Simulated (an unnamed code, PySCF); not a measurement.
# How long does CCSD(T) take for Cs3?

Cs3 has 3 atoms, and is taken here with a charge of +1 and with spin multiplicity 1. A run at the CCSD(T)/def2-TZVPP level (108 basis functions) took 14 s in the unnamed code, on 2 threads of an Arm Neoverse V1, building on an earlier run.

Neighbour distances: Cs–Cs 5.26 Å. Single points, computed with the unnamed code. Settings: no search from other starts; core potential; started from an earlier run. Each run used 2 threads of an Arm Neoverse V1.

| Method | Basis | Energy (hartree) | Correlation energy (hartree) | HOMO–LUMO gap (eV) | Wall time | Notes |
| --- | --- | --- | --- | --- | --- | --- |
| PBE | def2-TZVP (87 functions) | −60.35386 | – | 0.99 | 2.4 s |  |
| revPBE | def2-TZVP (87 functions) | −60.43069 | – | 0.99 | 2.4 s |  |
| r²SCAN | def2-TZVP (87 functions) | −60.35439 | – | 1.16 | 4.9 s |  |
| r²SCANh | def2-TZVP (87 functions) | −60.33426 | – | 1.43 | 5.0 s |  |
| ωB97M-V | def2-TZVP (87 functions) | −60.12049 | – | 3.58 | 13 s |  |
| ωB97X-V | def2-TZVP (87 functions) | −60.29040 | – | 3.95 | 16 s |  |
| MP2 | def2-TZVP (87 functions) | −59.78521 | −0.32095 | – | 0.81 s | no frozen orbitals |
| RPA@PBE | def2-TZVP (87 functions) | −59.95300 | −0.49842 | – | 4.4 s | no frozen orbitals |
| CCSD(T) | def2-TZVPP (108 functions) | −59.94913 | −0.48485 | – | 14 s | no frozen orbitals |

No ratio to PBE/def2-TZVP is drawn for the higher levels, because of different settings or a start from an earlier run.

Another geometry was used too. Neighbour distances: Cs–Cs 5.37 Å. Single points with forces, computed with PySCF 2.14.0. Settings: Cs def2-SVP with ECP46 (72 functions); density fitting; started from an earlier run. Each one ran with 2 threads of an Arm Neoverse V1.

| Method | Energy (hartree) | HOMO–LUMO gap (eV) |
| --- | --- | --- |
| BP86 | −60.46761 | 0.99 |
| HF | −59.46446 | 3.62 |
| TPSSh | −60.34729 | 1.34 |

No ratio to BP86 is drawn for TPSSh, because of a start from an earlier run.

The CCSD(T)/def2-TZVPP run was launched with `dft run in.yaml --threads 2 --pin off --events-out ev --progress --plain --max-ram 4352MiB`.

Each time is the wall time of a single run on a shared host, where other jobs can slow it. The unnamed code was a development build of December 2026, and later builds may differ in speed. Results belong to these settings; their convergence is not shown here.
